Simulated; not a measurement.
CH4BrGaSi: results and run times by method

CH4BrGaSi (SMILES C=[SiH][GaH][Br]) has 8 atoms, and is taken here as neutral and with spin multiplicity 1. A run at the r²SCAN-D4/def2-SVP level (116 basis functions) took 3.6 s, on 2 threads of an AMD EPYC 7R43 (Zen 3).

Neighbour distances include: Ga–Br 2.32 Å, Ga–Si 2.42 Å, Si–C 1.76 Å, Ga–H 1.62 Å. Single points, computed with an electronic-structure code. Each run used 2 threads of an AMD EPYC 7R43 (Zen 3).

Method     Basis                     Energy (hartree)  HOMO–LUMO gap (eV)  Wall time  Notes
r²SCAN-D4  def2-SVP (116 functions)  −4828.27028       3.08                3.6 s      no search from other starts
HF         STO-3G (54 functions)     −4770.83487       –                   3.3 s

No cost ratio is given, since the runs differ in settings.

The r²SCAN-D4/def2-SVP run was launched with:
    dft run input.yaml --threads 2 --pin off --max-ram 4350MiB --events-out events.jsonl --progress --plain --runs-dir runs

Times are wall-clock times, each measured once on a host shared with other jobs, which makes it rough. The program was a development build of December 2026, and later builds may differ in speed. Unless noted, its times include a search for a lower state from other starts. The results hold for the settings shown, and need not be converged.
